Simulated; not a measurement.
# Timings for C2H2ClIO: LDA, CCSD(T) and more

C2H2ClIO (SMILES ClC1(I)CO1) has 7 atoms, and is taken here as neutral and with spin multiplicity 1. A run at the CCSD(T)/def2-TZVPP level (213 basis functions) took 2.5 min, on 4 threads of an Arm Neoverse V1.

Neighbour distances include: C–I 2.13 Å, C–Cl 1.75 Å, C–O 1.37 to 1.44 Å, C–C 1.45 Å. Single points, run with an electronic-structure code. Settings: core potential. Each one ran with 4 threads of an Arm Neoverse V1.

| Method | Basis | Energy (hartree) | Correlation energy (hartree) | HOMO–LUMO gap (eV) | Dipole (D) | Wall time | Notes |
| --- | --- | --- | --- | --- | --- | --- | --- |
| LDA | def2-TZVPP (213 functions) | −907.43687 | – | 4.00 | – | 1.2 s |  |
| revPBE-D4 | def2-TZVPP (213 functions) | −910.50873 | – | 4.06 | – | 1.9 s |  |
| B97M-V | def2-TZVPP (213 functions) | −910.41478 | – | 4.57 | – | 8.0 s |  |
| r²SCAN-D4 | def2-TZVPP (213 functions) | −910.57689 | – | 4.45 | 1.94 | 4.6 s | also forces |
| HSE06-D4 | def2-TZVPP (213 functions) | −910.25115 | – | 5.36 | – | 3.3 s |  |
| PBE0-D4 | def2-TZVPP (213 functions) | −910.26814 | – | 6.14 | – | 3.0 s |  |
| r²SCAN0-D4 | def2-TZVPP (213 functions) | −910.52393 | – | 6.39 | – | 5.5 s |  |
| B2PLYP | def2-TZVPP (213 functions) | −910.15437 | – | – | – | 5.5 s | 12 frozen orbitals |
| MP2 | def2-QZVPP (383 functions) | −909.42792 | −1.47980 | – | – | 16 s | 12 frozen orbitals |
| RPA@PBE | def2-TZVPP (213 functions) | −909.65832 | −1.78899 | – | – | 6.0 s | 12 frozen orbitals |
| CCSD(T) | def2-TZVPP (213 functions) | −909.21347 | −1.28622 | – | – | 2.5 min | 12 frozen orbitals |

With matching settings and hardware, B2PLYP/def2-TZVPP took about 4.6 times as long as LDA/def2-TZVPP, RPA@PBE/def2-TZVPP about 5.0 times and CCSD(T)/def2-TZVPP about 130 times. No ratio to LDA/def2-TZVPP is drawn for r²SCAN-D4/def2-TZVPP or MP2/def2-QZVPP, since the runs differ in settings.

The CCSD(T)/def2-TZVPP run was launched with `dft run in.yaml --threads 4 --pin off --events-out ev --progress --plain --max-ram 10444MiB`.

Each time is the wall time of a single run on a host shared with other jobs, which makes it rough. The times of the program are those of a development build of December 2026. Unless noted, its times include a search for a lower state from other starts. Results belong to these settings; their convergence is not shown here.
